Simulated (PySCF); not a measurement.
# Timings for C8H13Cl: ωB97X and WP04

C8H13Cl (SMILES CCC1(Cl)CC=CC1C) has 22 atoms, and is taken here as neutral and with spin multiplicity 1. An NMR calculation at the WP04/pcSseg-1 level (225 basis functions) took 40 s in PySCF, on 1 thread of an Arm Neoverse V2. Every run below took under a minute.

Neighbour distances: C–Cl 1.81 Å, C–C 1.32 to 1.55 Å, C–H 1.08 to 1.09 Å. NMR calculations, computed with PySCF 2.14.0 (with in-house routines). Settings: density fitting. Each run used 1 thread of an Arm Neoverse V2.

| Method | Basis | Mean C shielding (ppm) | Mean H shielding (ppm) | HOMO–LUMO gap (eV) | Wall time | Notes |
| --- | --- | --- | --- | --- | --- | --- |
| WP04 | pcSseg-1 (225 functions) | 105.3 | 29.59 | 6.61 | 40 s | continuum solvent, acetonitrile |
| ωB97X | cc-pVDZ (195 functions) | 137.0 | 29.54 | 12.22 | 31 s |  |

No ratio is drawn from the two times, since the runs differ in settings.

Each time is the wall time of a single run on a host shared with other jobs, which makes it rough. Results belong to these settings; their convergence is not shown here.
